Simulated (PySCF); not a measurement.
# What PBE0 and B3LYP cost for Si2P3H7

Si2P3H7 (SMILES [SiH3]p1[pH]p1[SiH3]) has 12 atoms, and is taken here as neutral and with spin multiplicity 1. A TDDFT calculation at the B3LYP/def2-SVPD level (176 basis functions) needed 23 s in PySCF, on 1 thread of an Arm Neoverse V2. Every run below took under a minute.

Neighbour distances: P–P 2.11 to 2.21 Å, Si–P 2.28 to 2.36 Å, P–H 1.42 Å, Si–H 1.43 to 1.54 Å. TDDFT calculation with polarisability and fields on a grid, computed with PySCF 2.14.0 (with in-house routines). Settings: def2-SVPD (176 functions); density fitting. B3LYP (5 singlets and 2 triplets) took 23 s on 1 thread of an Arm Neoverse V2. Result: lowest singlet excitation 4.73 eV, HOMO–LUMO gap 5.67 eV.

The geometry is the same as above. NMR calculation with field gradients and fields on a grid, run with PySCF 2.14.0 (with in-house routines). Settings: pcSseg-1 (155 functions); density fitting. PBE0 took 20 s on 1 thread of an Arm Neoverse V2. Result: mean H shielding 27.67 ppm, HOMO–LUMO gap 6.10 eV.

Times are wall-clock times, each measured once on a shared host, where other jobs can slow it. The results hold for the settings shown, and need not be converged.
